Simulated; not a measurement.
# CClFGe: results and run times by method

CClFGe has 4 atoms, and is taken here as neutral and with spin multiplicity 1. A run at the CCSD(T)/def2-SVP level (78 basis functions) needed 7.2 s, on 1 thread of an Arm Neoverse V1. Every run below took under a minute.

Neighbour distances: Ge–Cl 2.14 Å, Ge–F 1.73 Å, Ge–C 1.87 Å. Single points, computed with an electronic-structure code. Settings: def2-SVP (78 functions). Each one ran with 1 thread of an Arm Neoverse V1.

| Method | Energy (hartree) | Correlation energy (hartree) | Wall time | Notes |
| --- | --- | --- | --- | --- |
| BLYP | −2674.52694 | – | 2.7 s |  |
| PBE | −2673.84144 | – | 2.7 s |  |
| r²SCAN | −2674.38031 | – | 5.4 s |  |
| HF | −2671.49647 | – | 2.0 s |  |
| B3LYP | −2674.53712 | – | 3.3 s |  |
| PBE0-D4 | −2673.92400 | – | 3.6 s |  |
| ωB97M-V | −2674.30976 | – | 20 s |  |
| B2PLYP | −2673.84603 | – | 6.0 s | 16 frozen orbitals |
| MP2 | −2672.13232 | −0.63585 | 2.6 s | 16 frozen orbitals |
| RPA@PBE | −2672.43286 | −0.99823 | 10 s | 16 frozen orbitals |
| CCSD(T) | −2672.17917 | −0.68270 | 7.2 s | 16 frozen orbitals |

No ratio to PBE is drawn for the higher levels, because of different settings or searches for a lower state. MP2 gives 93 % of the correlation energy of CCSD(T).

The CCSD(T) run was launched with `dft run run.yaml --threads 1 --pin off --max-ram 3480MiB --events-out events.jsonl --progress --plain --runs-dir runs`.

Each time is the wall time of a single run on a host shared with other jobs, which makes it rough. The program was a development build of December 2026, and later builds may differ in speed. Unless noted, its times include a search for a lower state from other starts. The results hold for the settings shown, and need not be converged.
